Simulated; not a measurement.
# C6H14N2: results and run times by method

C6H14N2 has 22 atoms, and is taken here with a charge of −1 and with spin multiplicity 2. A run at the B2PLYP/def2-SVP level (182 basis functions) took 11 s, on 4 threads of an Arm Neoverse V1, building on an earlier run. Every run below took under a minute.

Neighbour distances: C–N 1.46 Å, C–C 1.52 to 1.54 Å, N–H 1.02 Å, C–H 1.10 to 1.11 Å. Single points, run with an electronic-structure code. Settings: def2-SVP (182 functions); unrestricted; no search from other starts. Each one ran with 4 threads of an Arm Neoverse V1.
- PBE-D4 (started from an earlier run): 6.0 s; energy −345.79666 hartree
- PBE0-D4: 10 s; energy −345.84096 hartree
- B2PLYP (8 frozen orbitals; started from an earlier run): 11 s; energy −345.82116 hartree

No ratio to PBE-D4 is drawn for PBE0-D4 or B2PLYP, because of different settings or a start from an earlier run. The highest filled level lies above zero in at least one run, where the extra charge is then held only by the finite basis.

The B2PLYP run was launched with `dft run in.yaml --threads 4 --pin off --events-out ev --progress --plain --max-ram 4787MiB`.

Times are wall-clock times, each measured once on a host shared with other jobs, which makes it rough. The program was a development build of December 2026, and later builds may differ in speed. The results hold for the settings shown, and need not be converged.
